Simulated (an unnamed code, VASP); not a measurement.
PBEsol and r²SCAN for K3BiCl6

The system is a crystal of composition K3BiCl6. A relaxation of cell and atoms at the r²SCAN+rVV10 level (10 atoms, 4×4×4 k mesh) needed 1.8 min in the unnamed code, on 4 threads of an Intel Xeon Platinum 8259CL (Cascade Lake).

Starting cell: 10 atoms, space group I4/mmm, edges of 8.173 Å, angles of 117.1°, 117.1° and 95.1°, 40.11 Å³ per atom. Relaxation of cell and atoms, run with the unnamed code. Further output: fields on a grid. Settings: plane waves to 500 eV with PAW; a 4×4×4 k mesh; no spin polarisation. r²SCAN+rVV10 took 1.8 min on 4 threads of an Intel Xeon Platinum 8259CL (Cascade Lake). Result: relaxed volume 40.18 Å³/atom, gap 3.57 eV.

The cell is the same as at the start above. Single point with forces and stress, computed with VASP 6.6.1. Settings: plane waves to 500 eV with PAW (Bi_d, Cl, K_sv); a 4×4×4 k mesh; no spin polarisation; PBEsol. Result: gap 3.28 eV, pressure 0.0 GPa, largest force 0.015 eV/Å.

The r²SCAN+rVV10 run was launched with:
    dft run input.yaml --threads 4 --pin off --max-ram 4608MiB --backend cpu --events-out ev --progress --plain --runs-dir out

Each time is the wall time of a single run on a host shared with other jobs, which makes it rough. The unnamed code was a development build of December 2026, and later builds may differ in speed. Gaps are read on the k mesh, which can miss the band edges. Results belong to these settings; their convergence is not shown here.
